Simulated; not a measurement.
# The cost of calculations on AlSiNH4O

AlSiNH4O has 8 atoms, and is taken here as neutral and with spin multiplicity 1. A run at the r²SCAN-D4/def2-SVP level (84 basis functions) took 2.4 s, on 2 threads of an Intel Xeon at 2.5 GHz (Skylake/Cascade Lake).

Neighbour distances include: Al–Si 2.50 Å, Al–O 1.66 Å, Si–N 1.58 Å, Al–H 1.57 Å. Single points, computed with an electronic-structure code. Each one ran with 2 threads of an Intel Xeon at 2.5 GHz (Skylake/Cascade Lake).
- r²SCAN-D4 (def2-SVP, 84 functions; no search from other starts): 2.4 s; energy −663.90170 hartree, HOMO–LUMO gap 3.22 eV
- HF (STO-3G, 32 functions): 0.35 s; energy −654.42612 hartree

No cost ratio is given, since the runs differ in settings.

The r²SCAN-D4/def2-SVP run was launched with `dft run input.yaml --threads 2 --pin off --max-ram 4350MiB --events-out events.jsonl --progress --plain --runs-dir runs`.

Each time is the wall time of a single run on a shared host, where other jobs can slow it. The times of the program are those of a development build of December 2026. Unless noted, its times include a search for a lower state from other starts. Results belong to these settings; their convergence is not shown here.
